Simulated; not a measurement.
# What r²SCAN and CCSD(T) cost for InH5SO3

InH5SO3 (SMILES [OH][In-]([OH])([OH])[SH2+]) has 10 atoms, and is taken here as neutral and with spin multiplicity 1. A run at the CCSD(T)/def2-SVP level (111 basis functions) took 22 s, on 2 threads of an Arm Neoverse V2.

Neighbour distances: In–S 2.76 Å, In–O 2.00 to 2.05 Å, S–H 1.35 to 1.40 Å, O–H 0.96 Å. Single points, computed with an electronic-structure code. Settings: core potential. Each run used 2 threads of an Arm Neoverse V2.
- PBE0 (def2-SVPD, 168 functions; also forces): 8.1 s; energy −816.39819 hartree, HOMO–LUMO gap 6.65 eV, dipole 1.23 D
- MP2 (def2-TZVPP, 255 functions; 12 frozen orbitals): 9.3 s; energy −815.62888 hartree, correlation energy −1.22841 hartree
- CCSD(T) (def2-SVP, 111 functions; 12 frozen orbitals): 22 s; energy −814.83033 hartree, correlation energy −0.87315 hartree

No ratio to PBE0/def2-SVPD is drawn for MP2/def2-TZVPP or CCSD(T)/def2-SVP, since the runs differ in settings.

Another geometry was used too. Neighbour distances: In–S 2.66 Å, In–O 1.94 to 1.97 Å, S–H 1.33 Å, O–H 0.95 to 0.96 Å. Single point, computed with an electronic-structure code. Settings: def2-SVP (111 functions); no search from other starts; core potential. r²SCAN-D4 took 2.7 s on 2 threads of an Arm Neoverse V2. Result: energy −816.66579 hartree, HOMO–LUMO gap 5.30 eV.

The CCSD(T)/def2-SVP run was launched with `dft run input.yaml --threads 2 --pin off --max-ram 5220MiB --events-out events.jsonl --progress --plain --runs-dir runs`.

Times are wall-clock times, each measured once on a host shared with other jobs, which makes it rough. The times of the program are those of a development build of December 2026. Unless noted, its times include a search for a lower state from other starts. The results hold for the settings shown, and need not be converged.
